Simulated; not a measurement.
# CH6O2SiSn: results and run times by method

CH6O2SiSn has 11 atoms, and is taken here with a charge of +1 and with spin multiplicity 2. A run at the RPA@HF/def2-SVPD level (170 basis functions) finished in 52 s, on 4 threads of an Arm Neoverse V2. Every run below took under a minute.

Neighbour distances include: Sn–Si 2.57 Å, Sn–O 1.97 Å, Si–C 1.94 Å, C–O 1.21 Å. Single point with forces, computed with an electronic-structure code. Settings: def2-TZVPD (270 functions); unrestricted; scalar-relativistic; core potential. revPBE-D3(BJ) took 25 s on 4 threads of an Arm Neoverse V2. Result: energy −696.31531 hartree.

Another geometry was used too. Neighbour distances include: Sn–Si 2.66 Å, Sn–O 1.78 Å, Si–C 1.66 Å, C–O 1.27 Å. No bond of normal length joins CH5O2SiSn and H, which come within 1.40 Å. The geometry need not be a minimum. Single point, computed with an electronic-structure code. Settings: def2-SVPD (170 functions); restricted open-shell; core potential. RPA@HF (12 frozen orbitals) took 52 s on 4 threads of an Arm Neoverse V2. Result: energy −693.39586 hartree, correlation energy −0.84669 hartree.

The RPA@HF/def2-SVPD run was launched with `dft run in.yaml --threads 4 --pin off --events-out ev --progress --plain --max-ram 10444MiB`.

Each time is the wall time of a single run on a host shared with other jobs, which makes it rough. The program was a development build of December 2026, and later builds may differ in speed. Unless noted, its times include a search for a lower state from other starts. Results belong to these settings; their convergence is not shown here.
